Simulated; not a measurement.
# How long does CCSD(T) take for CH5OSb?

CH5OSb (SMILES [CH3][SbH][OH]) has 8 atoms, and is taken here as neutral and with spin multiplicity 1. A run at the CCSD(T)/def2-TZVPP level (182 basis functions) needed 76 s, on 2 threads of an Arm Neoverse V2. Every run below took under five minutes.

Neighbour distances include: Sb–O 1.98 Å, C–Sb 2.14 Å, Sb–H 1.72 Å, O–H 0.96 Å. Single points, run with an electronic-structure code. Settings: core potential. Each run used 2 threads of an Arm Neoverse V2.

| Method | Basis | Energy (hartree) | Correlation energy (hartree) | HOMO–LUMO gap (eV) | Dipole (D) | Wall time | Notes |
| --- | --- | --- | --- | --- | --- | --- | --- |
| LDA | def2-TZVPP (182 functions) | −355.33946 | – | 4.23 | – | 1.1 s |  |
| revPBE-D4 | def2-TZVPP (182 functions) | −356.67229 | – | 4.35 | – | 1.9 s |  |
| B97M-V | def2-TZVPP (182 functions) | −356.62387 | – | 4.70 | – | 9.0 s |  |
| r²SCAN-D4 | def2-TZVPP (182 functions) | −356.67804 | – | 4.83 | 1.42 | 4.7 s | also forces |
| CAM-B3LYP-D4 | def2-TZVPP (182 functions) | −356.59071 | – | 8.34 | – | 2.7 s |  |
| HSE06-D4 | def2-TZVPP (182 functions) | −356.51454 | – | 5.40 | – | 2.8 s |  |
| PBE0-D4 | def2-TZVPP (182 functions) | −356.52281 | – | 6.16 | – | 2.6 s |  |
| PBE-QIDH | def2-TZVPP (182 functions) | −356.30387 | – | – | – | 4.8 s | 6 frozen orbitals |
| MP2 | def2-QZVPP (346 functions) | −356.01305 | −1.05280 | – | – | 15 s | 6 frozen orbitals |
| RPA@PBE | def2-TZVPP (182 functions) | −356.09667 | −1.18807 | – | – | 6.0 s | 6 frozen orbitals |
| CCSD(T) | def2-TZVPP (182 functions) | −355.77233 | −0.82103 | – | – | 76 s | 6 frozen orbitals |

At the same numerical settings on the same kind of machine, PBE-QIDH/def2-TZVPP took about 4.5 times as long as LDA/def2-TZVPP, RPA@PBE/def2-TZVPP about 5.7 times and CCSD(T)/def2-TZVPP about 72 times. No ratio to LDA/def2-TZVPP is drawn for r²SCAN-D4/def2-TZVPP or MP2/def2-QZVPP, since the runs differ in settings.

The CCSD(T)/def2-TZVPP run was launched with `dft run in.yaml --threads 2 --pin off --events-out ev --progress --plain --max-ram 4352MiB`.

Each time is the wall time of a single run on a shared host, where other jobs can slow it. The times of the program are those of a development build of December 2026. Unless noted, its times include a search for a lower state from other starts. The results hold for the settings shown, and need not be converged.
